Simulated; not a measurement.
# Timings for AlBN2H4: LDA, CCSD(T) and more

AlBN2H4 has 8 atoms, and is taken here as neutral and with spin multiplicity 1. A run at the CCSD(T)/def2-TZVPP level (191 basis functions) finished in 13 s, on 2 threads of an Arm Neoverse V2. Every run below took under a minute.

Neighbour distances include: Al–N 1.78 Å, Al–B 2.21 Å, B–N 1.44 Å, Al–H 1.57 Å. Single points, computed with an electronic-structure code. Hardware for each run: 2 threads of an Arm Neoverse V2.

| Method | Basis | Energy (hartree) | Correlation energy (hartree) | HOMO–LUMO gap (eV) | Dipole (D) | Wall time | Notes |
| --- | --- | --- | --- | --- | --- | --- | --- |
| LDA | def2-TZVPP (191 functions) | −377.11753 | – | 3.80 | – | 1.1 s |  |
| BLYP-D4 | def2-TZVPP (191 functions) | −379.32439 | – | 3.81 | – | 1.9 s |  |
| B97M-V | def2-TZVPP (191 functions) | −379.29512 | – | 4.34 | – | 7.0 s |  |
| r²SCAN-D4 | def2-TZVPP (191 functions) | −379.25444 | – | 4.51 | 1.04 | 3.8 s | also forces |
| CAM-B3LYP-D4 | def2-TZVPP (191 functions) | −379.30502 | – | 8.19 | – | 2.5 s |  |
| HSE06-D4 | def2-TZVPP (191 functions) | −379.06852 | – | 5.16 | – | 2.4 s |  |
| PBE0-D4 | def2-TZVPP (191 functions) | −379.08227 | – | 5.93 | – | 2.2 s |  |
| PBE-QIDH | def2-TZVPP (191 functions) | −378.97215 | – | – | – | 3.9 s | 8 frozen orbitals |
| MP2 | def2-QZVPP (361 functions) | −378.64648 | −0.62862 | – | – | 12 s | 8 frozen orbitals |
| RPA@PBE | def2-TZVPP (191 functions) | −378.92281 | −0.96325 | – | – | 4.4 s | 8 frozen orbitals |
| CCSD(T) | def2-TZVPP (191 functions) | −378.63923 | −0.63578 | – | – | 13 s | 8 frozen orbitals |

On like hardware and at like settings, PBE-QIDH/def2-TZVPP took about 3.7 times as long as LDA/def2-TZVPP, RPA@PBE/def2-TZVPP about 4.2 times and CCSD(T)/def2-TZVPP about 12 times. No ratio to LDA/def2-TZVPP is drawn for r²SCAN-D4/def2-TZVPP or MP2/def2-QZVPP, since the runs differ in settings.

The CCSD(T)/def2-TZVPP run was launched with `dft run in.yaml --threads 2 --pin off --events-out ev --progress --plain --max-ram 4352MiB`.

Each time is the wall time of a single run on a host shared with other jobs, which makes it rough. The times of the program are those of a development build of December 2026. Unless noted, its times include a search for a lower state from other starts. The results hold for the settings shown, and need not be converged.
